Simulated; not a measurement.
# CH3ClSiSn: results and run times by method

CH3ClSiSn has 7 atoms, and is taken here as neutral and with spin multiplicity 1. A run at the r²SCAN-D4/def2-SVP level (91 basis functions) finished in 3.3 s, on 1 thread of an Arm Neoverse V1. Every run below took under ten seconds.

Neighbour distances: Sn–Cl 2.41 Å, Sn–Si 2.70 Å, Si–C 1.76 Å, C–H 1.08 Å. No bond of normal length joins CH2ClSiSn and H, which come within 2.14 Å. Single points, computed with an electronic-structure code. Each one ran with 1 thread of an Arm Neoverse V1.

| Method | Basis | Energy (hartree) | Wall time | Notes |
| --- | --- | --- | --- | --- |
| r²SCAN-D4 | def2-SVP (91 functions) | −1003.58556 | 3.3 s | no search from other starts; core potential |
| HF | STO-3G (53 functions) | −6742.49379 | 0.82 s |  |

No ratio is drawn from the two times, since the runs differ in settings.

The r²SCAN-D4/def2-SVP run was launched with `dft run input.yaml --threads 1 --pin off --max-ram 2610MiB --events-out events.jsonl --progress --plain --runs-dir runs`.

Times are wall-clock times, each measured once on a shared host, where other jobs can slow it. The program was a development build of December 2026, and later builds may differ in speed. Unless noted, its times include a search for a lower state from other starts. Results belong to these settings; their convergence is not shown here.
